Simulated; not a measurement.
# How long does CCSD(T) take for Si2H6O2?

Si2H6O2 (SMILES O[SiH][OH+][SiH3]) has 10 atoms, and is taken here with a charge of +1 and with spin multiplicity 2. A run at the CCSD(T)/def2-SVP level (94 basis functions) needed 11 s, on 2 threads of an Intel Xeon 6975P-C (Granite Rapids).

Neighbour distances: Si–O 1.64 to 1.83 Å, Si–H 1.48 to 1.50 Å, O–H 0.97 to 0.98 Å. Single points, run with an electronic-structure code. Settings: unrestricted. Hardware for each run: 2 threads of an Intel Xeon 6975P-C (Granite Rapids).
- MP2 (def2-TZVPP, 230 functions; 12 frozen orbitals): 4.2 s; energy −731.69764 hartree, correlation energy −0.69624 hartree
- CCSD(T) (def2-SVP, 94 functions; 12 frozen orbitals): 11 s; energy −731.19899 hartree, correlation energy −0.60444 hartree

No ratio is drawn from the two times, since the runs differ in settings.

Another geometry was used too. Neighbour distances: Si–O 1.61 to 1.82 Å, Si–H 1.45 to 1.46 Å, O–H 0.96 to 0.97 Å. Single point, run with an electronic-structure code. Settings: def2-SVP (94 functions); unrestricted; no search from other starts. r²SCAN-D4 took 1.3 s on 2 threads of an Intel Xeon 6975P-C (Granite Rapids). Result: energy −732.37822 hartree.

The CCSD(T)/def2-SVP run was launched with `dft run input.yaml --threads 2 --pin off --max-ram 4350MiB --events-out events.jsonl --progress --plain --runs-dir runs`.

Each time is the wall time of a single run on a host shared with other jobs, which makes it rough. The times of the program are those of a development build of December 2026. Unless noted, its times include a search for a lower state from other starts. The results hold for the settings shown, and need not be converged.
